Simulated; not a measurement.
# What r²SCAN and CCSD(T) cost for Si3NH8Br

Si3NH8Br (SMILES N[SiH]([SiH3])[SiH2]Br) has 13 atoms, and is taken here as neutral and with spin multiplicity 1. A run at the CCSD(T)/def2-SVP level (140 basis functions) finished in 69 s, on 2 threads of an Intel Xeon at 2.5 GHz (Skylake/Cascade Lake).

Neighbour distances include: Si–Br 2.26 Å, Si–Si 2.34 to 2.35 Å, Si–N 1.74 Å, Si–H 1.49 to 1.51 Å. Single points, computed with an electronic-structure code. Each one ran with 2 threads of an Intel Xeon at 2.5 GHz (Skylake/Cascade Lake).

| Method | Basis | Energy (hartree) | Correlation energy (hartree) | Wall time | Notes |
| --- | --- | --- | --- | --- | --- |
| MP2 | def2-TZVPP (317 functions) | −3499.31473 | −0.86368 | 50 s | 25 frozen orbitals |
| CCSD(T) | def2-SVP (140 functions) | −3498.54102 | −0.78681 | 69 s | 25 frozen orbitals |

No cost ratio is given, since the runs differ in settings.

Another geometry was used too. Neighbour distances include: Si–Br 2.24 Å, Si–Si 2.32 Å, Si–N 1.73 Å, Si–H 1.46 to 1.49 Å. Single point, run with an electronic-structure code. Settings: def2-SVP (140 functions); no search from other starts. r²SCAN-D4 took 11 s on 2 threads of an Intel Xeon at 2.5 GHz (Skylake/Cascade Lake). Result: energy −3501.50408 hartree, HOMO–LUMO gap 4.80 eV.

The CCSD(T)/def2-SVP run was launched with `dft run input.yaml --threads 2 --pin off --max-ram 5220MiB --events-out events.jsonl --progress --plain --runs-dir runs`.

Times are wall-clock times, each measured once on a shared host, where other jobs can slow it. The times of the program are those of a development build of December 2026. Unless noted, its times include a search for a lower state from other starts. The results hold for the settings shown, and need not be converged.
